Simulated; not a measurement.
# What B97M-V and ωB97M-V cost for CH3ClFGeN

CH3ClFGeN (SMILES C=[N][GeH]([F])[Cl]) has 8 atoms, and is taken here as neutral and with spin multiplicity 3, which need not be its ground state. A run at the ωB97M-V/aug-cc-pVTZ level (316 basis functions) finished in 92 s, on 4 threads of an Intel Xeon 6975P-C (Granite Rapids). Every run below took under five minutes.

Neighbour distances include: Ge–Cl 2.15 Å, Ge–F 1.72 Å, Ge–N 1.83 Å, C–N 1.26 Å. Single point, computed with an electronic-structure code. Settings: aug-cc-pVTZ (316 functions); unrestricted. ωB97M-V took 92 s on 4 threads of an Intel Xeon 6975P-C (Granite Rapids). Result: energy −2731.57639 hartree.

Another geometry was used too. Neighbour distances include: Ge–Cl 1.81 Å, Ge–F 1.76 Å, Ge–N 2.08 Å, C–N 1.24 Å. The geometry need not be a minimum. Single point, run with an electronic-structure code. Settings: STO-3G (45 functions); unrestricted. B97M-V took 9.0 s on 4 threads of an Intel Xeon 6975P-C (Granite Rapids). Result: energy −2699.68738 hartree.

The ωB97M-V/aug-cc-pVTZ run was launched with `dft run in.yaml --threads 4 --pin off --events-out ev --progress --plain --max-ram 10444MiB`.

Each time is the wall time of a single run on a host shared with other jobs, which makes it rough. The times of the program are those of a development build of December 2026. Unless noted, its times include a search for a lower state from other starts. Results belong to these settings; their convergence is not shown here.
